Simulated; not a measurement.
# CHAlS2: results and run times by method

CHAlS2 has 5 atoms, and is taken here as neutral and with spin multiplicity 1. A run at the r²SCAN-D4/def2-SVP level (73 basis functions) took 3.6 s, on 1 thread of an Intel Xeon at 2.5 GHz (Skylake/Cascade Lake). Every run below took under ten seconds.

Neighbour distances include: S–S 2.03 Å, Al–S 2.61 Å, C–S 1.82 Å, Al–C 2.07 Å. Single points, computed with an electronic-structure code. Each one ran with 1 thread of an Intel Xeon at 2.5 GHz (Skylake/Cascade Lake).

| Method | Basis | Energy (hartree) | Wall time | Notes |
| --- | --- | --- | --- | --- |
| r²SCAN-D4 | def2-SVP (73 functions) | −1077.01526 | 3.6 s | no search from other starts |
| HF | STO-3G (33 functions) | −1063.26871 | 0.72 s |  |

No ratio is drawn from the two times, since the runs differ in settings.

The r²SCAN-D4/def2-SVP run was launched with `dft run input.yaml --threads 1 --pin off --max-ram 2610MiB --events-out events.jsonl --progress --plain --runs-dir runs`.

Times are wall-clock times, each measured once on a shared host, where other jobs can slow it. The times of the program are those of a development build of December 2026. Unless noted, its times include a search for a lower state from other starts. The results hold for the settings shown, and need not be converged.
